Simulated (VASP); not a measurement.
# C (Fd-3m) in VASP: a series of runs

The runs below take C through dielectric tensor, elastic constants, with LDA, PBE.

Program: VASP 6.6.1. These are calculated values, not measurements. Logs are shortened: lines on timing, memory, paths and dates and some standing lists are left out, and cuts for length are marked.

### 1 Starting point

The structure is cubic, space group Fd-3m (No. 227). Conventional cell: a = 3.567 Å, b = 3.567 Å, c = 3.567 Å, α = 90.00°, β = 90.00°, γ = 90.00°. Around C (site symmetry -43m) lie 4 C at 1.54 Å.

This isn't the form of C at room conditions, which is graphite.

### 2 Dielectric tensor, LDA

Contents of INCAR:

```
  PREC = Accurate
  ENCUT = 520
  EDIFF = 1E-8
  ISMEAR = 0
  SIGMA = 0.01
  LREAL = False
  LASPH = True
  NELM = 100
  ALGO = Normal
  ISIF = 2
  LWAVE = False
  LCHARG = False
  LEPSILON = True
```

Contents of KPOINTS:

```
regular mesh
0
Gamma
  13 13 13
```

Contents of POSCAR:

```
C
1.0
    0.0000000000      1.7833700000      1.7833700000
    1.7833700000      0.0000000000      1.7833700000
    1.7833700000      1.7833700000      0.0000000000
C
2
Direct
    0.7500000000      0.7500000000      0.7500000000
    0.5000000000      0.5000000000      0.5000000000
```

Potentials or basis: VASP PAW LDA potentials, release 64 (C).

Launch:

```sh
$ cat potpaw_LDA.64/C/POTCAR > POTCAR
$ mpirun -np 1 vasp_std > vasp.out
```

OUTCAR:

```text
PREC = Accurate
   ENCUT = 520
   EDIFF = 1E-8
   ISMEAR = 0
   LREAL = False
   LASPH = True
   NELM = 100
   ISIF = 2
   LEPSILON = True

 ion  position               nearest neighbor table
   1  0.750  0.750  0.750-   2 1.54   2 1.54   2 1.54   2 1.54
   2  0.500  0.500  0.500-   1 1.54   1 1.54   1 1.54   1 1.54

  LATTYP: Found a face centered cubic cell.
 ALAT       =     3.5667400000

  Lattice vectors:

 A1 = (   0.0000000000,   1.7833700000,   1.7833700000)
 A2 = (   1.7833700000,   0.0000000000,   1.7833700000)
 A3 = (   1.7833700000,   1.7833700000,   0.0000000000)

Analysis of symmetry for initial positions (statically):
=====================================================================
 Subroutine PRICEL returns:
 Original cell was already a primitive cell.

 Routine SETGRP: Setting up the symmetry group for a
 face centered cubic supercell.

 Subroutine GETGRP returns: Found 48 space group operations
 (whereof 24 operations were pure point group operations)
 out of a pool of 48 trial point group operations.

The static configuration has the point symmetry T_d .
 The point group associated with its full space group is O_h .

Analysis of symmetry for dynamics (positions and initial velocities):
=====================================================================
 Subroutine PRICEL returns:
 Original cell was already a primitive cell.

 Routine SETGRP: Setting up the symmetry group for a
 face centered cubic supercell.

 Subroutine GETGRP returns: Found 48 space group operations
 (whereof 24 operations were pure point group operations)
 out of a pool of 48 trial point group operations.

The dynamic configuration has the point symmetry T_d .
 The point group associated with its full space group is O_h .

 Subroutine INISYM returns: Found 48 space group operations
 (whereof 24 operations are pure point group operations),
 and found     1 'primitive' translations

----------------------------------------------------------------------------------------

                                     Primitive cell

  volume of cell :      11.3437

  direct lattice vectors                    reciprocal lattice vectors
     0.000000000  1.783370000  1.783370000    -0.280368067  0.280368067  0.280368067
     1.783370000  0.000000000  1.783370000     0.280368067 -0.280368067  0.280368067
     1.783370000  1.783370000  0.000000000     0.280368067  0.280368067 -0.280368067

  length of vectors
     2.522066041  2.522066041  2.522066041     0.485611737  0.485611737  0.485611737

  position of ions in fractional coordinates (direct lattice)
     0.750000000  0.750000000  0.750000000
     0.500000000  0.500000000  0.500000000

  ion indices of the primitive-cell ions
   primitive index   ion index
                 1           1
                 2           2

----------------------------------------------------------------------------------------

 KPOINTS: regular mesh

Automatic generation of k-mesh.
 Grid dimensions read from file:
 generate k-points for:   13   13   13

 Generating k-lattice:

  Cartesian coordinates                     Fractional coordinates (reciprocal lattice)
    -0.021566774  0.021566774  0.021566774     0.076923077  0.000000000  0.000000000
     0.021566774 -0.021566774  0.021566774     0.000000000  0.076923077  0.000000000
     0.021566774  0.021566774 -0.021566774     0.000000000  0.000000000  0.076923077

  Length of vectors
     0.037354749  0.037354749  0.037354749

  Shift w.r.t. Gamma in fractional coordinates (k-lattice)
     0.000000000  0.000000000  0.000000000

 Subroutine IBZKPT returns following result:
[... 76 lines left out ...]
   AEXX    =    0.0000 exact exchange contribution
   IVDW    =     0    specifies the selected vdW correction
   LEPSILON=     T    determine dielectric tensor
   LRPA    =     F    only Hartree local field effects (RPA)
 non-spin polarized calculation
 Gauss-broadening in eV      SIGMA  =   0.01
  energy-cutoff  :      520.00
  volume of cell :       11.34
 maximum number of plane-waves:       322
   NGX =  9   NGY =  9   NGZ =  9

--------------------------------------- Ionic step        1  -------------------------------------------

 number of electron       7.9999999 magnetization

 E-fermi :   9.8190     XC(G=0): -13.4996

 val. band max:        9.7238200540   @ k =   0.0000   0.0000   0.0000
 cond. band min:      13.8316322983   @ k =   0.3846   0.3846   0.0000
 fundamental gap:      4.1078122443
 Fermi energy:         9.8189692188

 k-point     1 :       0.0000    0.0000    0.0000
  band No.  band energies     occupation
      1     -11.5949      2.00000
      2       9.7238      2.00000
      3       9.7238      2.00000
      4       9.7238      2.00000
      5      15.2662      0.00000
      6      15.2662      0.00000
      7      15.2662      0.00000
      8      23.2804      0.00000
[... 243 lines left out ...]
 k-point    24 :       0.4615    0.1538    0.0000
  band No.  band energies     occupation
      1      -6.5687      2.00000
      2      -1.4448      2.00000
      3       5.3350      2.00000
      4       5.8302      2.00000
      5      16.7485      0.00000
      6      20.2181      0.00000
      7      20.6660      0.00000
      8      23.4759      0.00000

 [... further k-points ...]

  FORCE on cell =-STRESS in cart. coord.  units (eV):
  Direction    XX          YY          ZZ          XY          YZ          ZX
  --------------------------------------------------------------------------------------
  -------------------------------------------------------------------------------------
  Total       -0.8234441     -0.8234441     -0.8234441     -0.0000000      0.0000000     -0.0000000
  in kB     -116.3028514   -116.3028514   -116.3028514     -0.0000000      0.0000000     -0.0000000
  external PRESSURE =    -116.3028514 kB  Pullay stress =       0.0000000 kB

 VOLUME and BASIS-vectors are now :
 -----------------------------------------------------------------------------
  energy-cutoff  :      520.00
  volume of cell :       11.34
      direct lattice vectors                 reciprocal lattice vectors
     0.000000000  1.783370000  1.783370000    -0.280368067  0.280368067  0.280368067
     1.783370000  0.000000000  1.783370000     0.280368067 -0.280368067  0.280368067
     1.783370000  1.783370000  0.000000000     0.280368067  0.280368067 -0.280368067

 POSITION                                       TOTAL-FORCE (eV/Angst)
 -----------------------------------------------------------------------------------
      2.67505      2.67505      2.67505        -0.000000     -0.000000     -0.000000
      1.78337      1.78337      1.78337         0.000000      0.000000      0.000000
 -----------------------------------------------------------------------------------
    total drift:                               -0.000000     -0.000000      0.000000

  FREE ENERGIE OF THE ION-ELECTRON SYSTEM (eV)
  ---------------------------------------------------
  free  energy   TOTEN  =       -20.2352543295 eV

  energy  without entropy=      -20.2352543295  energy(sigma->0) =      -20.23525433

 HEAD OF MICROSCOPIC STATIC DIELECTRIC TENSOR (INDEPENDENT PARTICLE, excluding Hartree and local field effects)
 ------------------------------------------------------
           5.984729     0.000000    -0.000000
           0.000000     5.984729    -0.000000
          -0.000000     0.000000     5.984729
 ------------------------------------------------------

 Free energy of the ion-electron system (eV)
  ---------------------------------------------------
  ---------------------------------------------------
  free energy    TOTEN  =        -0.15953984 eV

  energy without entropy =       -0.15953984

------------------------ aborting loop because EDIFF is reached ----------------------------------------

--------------------------------------- Ionic step        2  -------------------------------------------

------------------------ aborting loop because EDIFF is reached ----------------------------------------

--------------------------------------- Ionic step        3  -------------------------------------------

 Free energy of the ion-electron system (eV)
  ---------------------------------------------------
  ---------------------------------------------------
  free energy    TOTEN  =        -0.15953984 eV

  energy without entropy =       -0.15953984

------------------------ aborting loop because EDIFF is reached ----------------------------------------

 PIEZOELECTRIC TENSOR FIELD DIRECTION 3  (e Angst)
 -----------------------------------------------------------------------------
    -0.00013 -0.00000  0.00000           ( -0.00001  0.00000  0.00000)
    -0.00000 -0.00013  0.00000           (  0.00000 -0.00001  0.00000)
     0.00000  0.00000 -0.00018           (  0.00000  0.00000 -0.00001)

 PIEZOELECTRIC TENSOR FIELD DIRECTION 3  (C/m^2)
 -----------------------------------------------------------------------------
    -0.00018 -0.00000  0.00000
    -0.00000 -0.00018  0.00000
     0.00000  0.00000 -0.00026

 MACROSCOPIC STATIC DIELECTRIC TENSOR (including local field effects in DFT)
 ------------------------------------------------------
           5.804769    -0.000000     0.000000
           0.000000     5.804769     0.000000
           0.000000     0.000000     5.804769
 ------------------------------------------------------

 PIEZOELECTRIC TENSOR (including local field effects)  for field in x, y, z        (e  Angst)
          XX          YY          ZZ          XY          YZ          ZX
  --------------------------------------------------------------------------------
  x     0.00000    -0.00000    -0.00000     0.00000    -0.00000    -0.00000
  y     0.00000    -0.00000     0.00000    -0.00000     0.00000    -0.00000
  z     0.00000     0.00000    -0.00000    -0.00000    -0.00000     0.00000

 PIEZOELECTRIC TENSOR (including local field effects)  for field in x, y, z        (C/m^2)
          XX          YY          ZZ          XY          YZ          ZX
  --------------------------------------------------------------------------------
  x     0.00000    -0.00000    -0.00000     0.00000    -0.00000    -0.00000
  y     0.00000    -0.00000     0.00000    -0.00000     0.00000    -0.00000
  z     0.00000     0.00000    -0.00000    -0.00000    -0.00000     0.00000

 BORN EFFECTIVE CHARGES (including local field effects) (in |e|, cummulative output)
 ---------------------------------------------------------------------------------
 ion    1
    1     0.00000    -0.00000    -0.00000
    2     0.00000     0.00000     0.00000
    3     0.00000     0.00000     0.00000
 ion    2
    1    -0.00000     0.00000     0.00000
    2     0.00000    -0.00000     0.00000
    3     0.00000     0.00000    -0.00000
```

Run time: 70 s. Hardware: 1 thread of Intel Xeon Platinum 8375C at 2.90GHz (Ice Lake), shared host; peak memory 0.15 GiB.

Results:

| Item | Value |
| --- | --- |
| Band gap on the k mesh | 4.11 eV, indirect (least direct gap 5.54 eV) |
| Electronic dielectric tensor (diagonal) | 5.80 |
| Born charges (mean of the diagonal) | C +0.00 e |

Electronic dielectric tensor:
```
5.80 0.00 0.00
0.00 5.80 0.00
0.00 0.00 5.80
```

Born effective charge tensors (e):
atom 1, C
```
0.00 0.00 0.00
0.00 0.00 0.00
0.00 0.00 0.00
```
atom 2, C
```
0.00 0.00 0.00
0.00 0.00 0.00
0.00 0.00 0.00
```

Caveat: an odd mesh through Γ misses points on the zone boundary, where band edges often lie. Expect the measured gap to be larger: semilocal functionals such as LDA lack the derivative discontinuity.

### 3 Elastic constants, PBE

Contents of INCAR:

```
ALGO     = Normal         # electronic algorithm
EDIFF    = 1E-8           # SCF threshold, eV
ENCUT    = 600            # plane-wave cutoff, eV
GGA      = PE             # functional
IBRION   = 6              # ionic algorithm
ISIF     = 3              # what is computed and relaxed
ISMEAR   = -1             # smearing method
LASPH    = True           # aspherical terms in the spheres
LCHARG   = True           # write CHGCAR
LREAL    = False          # projectors in reciprocal space
LWAVE    = False          # write WAVECAR
NELM     = 60             # most SCF steps
NFREE    = 2            
NSW      = 1              # ionic steps
POTIM    = 0.015          # step
PREC     = Accurate       # precision mode
SIGMA    = 0.05           # smearing width, eV
```

Contents of KPOINTS:

```
k-points
0
Gamma
  10 10 10
```

POSCAR is that of step 2.

Potentials or basis: VASP PAW PBE potentials, release 64 (C).

Launch:

```sh
$ cat potpaw_PBE.64/C/POTCAR > POTCAR
$ mpirun -np 1 vasp_std > vasp.out
```

Wall time 2.2 min (1 thread of Intel Xeon Platinum 8375C at 2.90GHz (Ice Lake), shared host); peak memory 0.16 GiB.

The run converged. Its results:

| Property | Result |
| --- | --- |
| Elastic constants C11, C12, C44 | 1059, 130, 565 GPa |
| Voigt bulk modulus | 439 GPa |
| Highest phonon frequency at Γ | 1299 cm⁻¹ |

Phonon frequencies in cm⁻¹ (negative: imaginary):
| q point | frequencies |
| --- | --- |
| (0.000, 0.000, 0.000) | 0 0 0 1299 1299 1299 |

Elastic tensor in Voigt notation (GPa, in the Cartesian axes of the cell as first typed):
```
1059  130  130    0    0    0
 130 1059  130    0    0    0
 130  130 1059    0    0    0
   0    0    0  565    0    0
   0    0    0    0  565    0
   0    0    0    0    0  565
```

Clamped-ion elastic tensor (GPa):
```
1059  130  130    0    0    0
 130 1059  130    0    0    0
 130  130 1059    0    0    0
   0    0    0  568    0    0
   0    0    0    0  568    0
   0    0    0    0    0  568
```

Pressure term: the cell is under a pressure of 1.8 GPa, the mean of the first three numbers on the first "in kB" line of OUTCAR. That line isn't among those quoted here. By the convention of its IBRION = 6 tables, VASP leaves the pressure out of the nine constants of the upper-left block (C11, C12, …, C33). The slopes of stress against strain, which give the moduli and decide stability, include it. So 1.8 GPa was added to those nine, and the others, such as C44, are unchanged. That makes C11 1059 GPa in place of 1057, and the Voigt bulk modulus 439 GPa in place of 437.

Caveat: the cell is under stress, which shifts elastic constants.
